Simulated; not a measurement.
# How long does r²SCAN take for CH4GaSi?

CH4GaSi has 7 atoms, and is taken here with a charge of +1 and with spin multiplicity 1. A run at the r²SCAN-D4/def2-SVP level (84 basis functions) finished in 1.4 s, on 1 thread of an Intel Xeon 6975P-C (Granite Rapids). Every run below took under ten seconds.

Neighbour distances: Ga–C 2.46 Å, Si–C 1.80 Å, C–H 1.09 Å. No bond of normal length joins CH2GaSi, H and H, which come within 0.81 Å. Single points, run with an electronic-structure code. Each one ran with 1 thread of an Intel Xeon 6975P-C (Granite Rapids).
- r²SCAN-D4 (def2-SVP, 84 functions; no search from other starts): 1.4 s; energy −2254.06569 hartree, HOMO–LUMO gap 2.51 eV
- HF (STO-3G, 36 functions): 0.54 s; energy −2225.87357 hartree

No ratio is drawn from the two times, since the runs differ in settings.

The r²SCAN-D4/def2-SVP run was launched with `dft run input.yaml --threads 1 --pin off --max-ram 2610MiB --events-out events.jsonl --progress --plain --runs-dir runs`.

Each time is the wall time of a single run on a shared host, where other jobs can slow it. The program was a development build of December 2026, and later builds may differ in speed. Unless noted, its times include a search for a lower state from other starts. The results hold for the settings shown, and need not be converged.
